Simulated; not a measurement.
# What PBEsol and r²SCAN cost for Sb2O5

The system is a crystal of composition Sb2O5. A relaxation of cell and atoms at the r²SCAN level (7 atoms, 6×6×6 k mesh) needed 2.2 min, on 2 threads of an Arm Neoverse V1. Every run below took under five minutes.

Starting cell: 7 atoms, space group C2/m, edges of 6.400, 6.400 and 3.790 Å, angles of 90.7°, 90.7° and 33°, 12.09 Å³ per atom. Relaxation of cell and atoms, run with an electronic-structure code. Settings: plane waves to 500 eV with PAW; a 6×6×6 k mesh; no spin polarisation. r²SCAN took 2.2 min on 2 threads of an Arm Neoverse V1. Result: relaxed volume 13.54 Å³/atom, gap 0.26 eV.

Starting cell: 7 atoms, space group C2/m, edges of 6.387, 6.387 and 3.767 Å, angles of 90.6°, 90.6° and 33.1°, 11.98 Å³ per atom. Relaxation of cell and atoms, run with an electronic-structure code. Settings: plane waves to 420 eV with PAW; a 6×6×6 k mesh; no spin polarisation. PBEsol took 54 s on 2 threads of a virtual AMD Turin (Zen 5). Result: relaxed volume 13.79 Å³/atom, no gap.

The r²SCAN run was launched with `dft run input.yaml --threads 2 --pin off --max-ram 5120MiB --backend cpu --events-out ev --progress --plain --runs-dir out`.

Times are wall-clock times, each measured once on a host shared with other jobs, which makes it rough. The times of the program are those of a development build of December 2026. Gaps are read on the k mesh, which can miss the band edges. The results hold for the settings shown, and need not be converged.
